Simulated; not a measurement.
# Timings for CH3CuN2: PBE, PBE0 and more

CH3CuN2 has 7 atoms, and is taken here with a charge of −1 and with spin multiplicity 2. A run at the PBE0-D4/def2-TZVPD level (186 basis functions) needed 12 s, on 4 threads of an Arm Neoverse V2, building on an earlier run. Every run below took under a minute.

Neighbour distances: Cu–N 1.94 Å, Cu–C 1.82 Å, C–N 1.17 Å, N–H 1.02 Å. Single points, computed with an electronic-structure code. Settings: def2-TZVPD (186 functions); unrestricted; no search from other starts; started from an earlier run. Each run used 4 threads of an Arm Neoverse V2.

| Method | Energy (hartree) | Wall time |
| --- | --- | --- |
| PBE-D4 | −1789.63783 | 6.5 s |
| r²SCAN-D4 | −1789.95420 | 12 s |
| PBE0-D4 | −1789.62599 | 12 s |

No ratio to PBE-D4 is drawn for r²SCAN-D4 or PBE0-D4, because of a start from an earlier run. The highest filled level lies above zero in at least one run, where the extra charge is then held only by the finite basis.

The PBE0-D4 run was launched with `dft run in.yaml --threads 4 --pin off --events-out ev --progress --plain --max-ram 3916MiB`.

Each time is the wall time of a single run on a host shared with other jobs, which makes it rough. The times of the program are those of a development build of December 2026. The results hold for the settings shown, and need not be converged.
